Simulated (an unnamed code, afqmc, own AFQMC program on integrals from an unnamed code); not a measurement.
What LDA and CCSD(T) cost for C2H6ClFHfOSe

C2H6ClFHfOSe (SMILES C[O][Hf]([F])([Cl])[Se]C) has 13 atoms, and is taken here as neutral and with spin multiplicity 1. A run at the CCSD(T)/def2-TZVPP level (354 basis functions) finished in 25 s in the unnamed code, on one NVIDIA H100 GPU and 2 threads of an AMD EPYC 7R13 (Zen 3).

Neighbour distances include: Hf–Se 2.57 Å, Hf–Cl 2.35 Å, Hf–F 1.90 Å, Hf–O 1.89 Å. Single points, run with the unnamed code. Settings: core potential. Each run used one NVIDIA H100 GPU and 2 threads of an AMD EPYC 7R13 (Zen 3).

Method     Basis                       Energy (hartree)  Correlation energy (hartree)  HOMO–LUMO gap (eV)  Dipole (D)  Wall time  Notes
LDA        def2-TZVPP (354 functions)  −3158.12642       –                             3.26                –           3.6 s
BLYP-D4    def2-TZVPP (354 functions)  −3165.04455       –                             3.34                –           3.5 s
B97M-V     def2-TZVPP (354 functions)  −3164.46634       –                             3.85                –           5.5 s
r²SCAN-D4  def2-TZVPP (354 functions)  −3164.93389       –                             3.80                3.68        4.0 s      also forces
BHLYP-D4   def2-TZVPP (354 functions)  −3164.84699       –                             7.19                –           3.0 s
HSE06-D4   def2-TZVPP (354 functions)  −3164.33952       –                             4.52                –           3.8 s
PBE0-D4    def2-TZVPP (354 functions)  −3164.35806       –                             5.29                –           4.1 s
PBE-QIDH   def2-TZVPP (354 functions)  −3163.83943       –                             –                   –           3.6 s      18 frozen orbitals
MP2        def2-QZVPP (648 functions)  −3162.89609       −2.05586                      –                   –           9.5 s      18 frozen orbitals
RPA@PBE    def2-TZVPP (354 functions)  −3163.16893       −2.50936                      –                   –           4.9 s      18 frozen orbitals
CCSD(T)    def2-TZVPP (354 functions)  −3162.48750       −1.71979                      –                   –           25 s       18 frozen orbitals

No ratio to LDA/def2-TZVPP is drawn for the higher levels, because of different settings or a GPU on a shared host.

Another geometry was used too. Neighbour distances include: Hf–Se 2.57 Å, Hf–Cl 2.36 Å, Hf–F 1.91 Å, Hf–O 1.90 Å. Single point, run with afqmc (an in-house AFQMC program). Settings: def2-SVP (168 functions); 44 correlated electrons; integrals made beforehand. AFQMC/CISD (phaseless, with the CISD trial state; statistical error 0.89 millihartree) result: energy −3161.07983 hartree.

The CCSD(T)/def2-TZVPP run was launched with:
    dft run in.yaml --threads 2 --pin off --events-out ev --progress --plain --max-ram 22528MiB --backend cuda --devices 0, --max-vram 18GiB

Each time is the wall time of a single run on a host shared with other jobs, which makes it rough. Other jobs may have used the GPU too. The times of the unnamed code are those of a development build of December 2026. Unless noted, its times include a search for a lower state from other starts. Results belong to these settings; their convergence is not shown here.
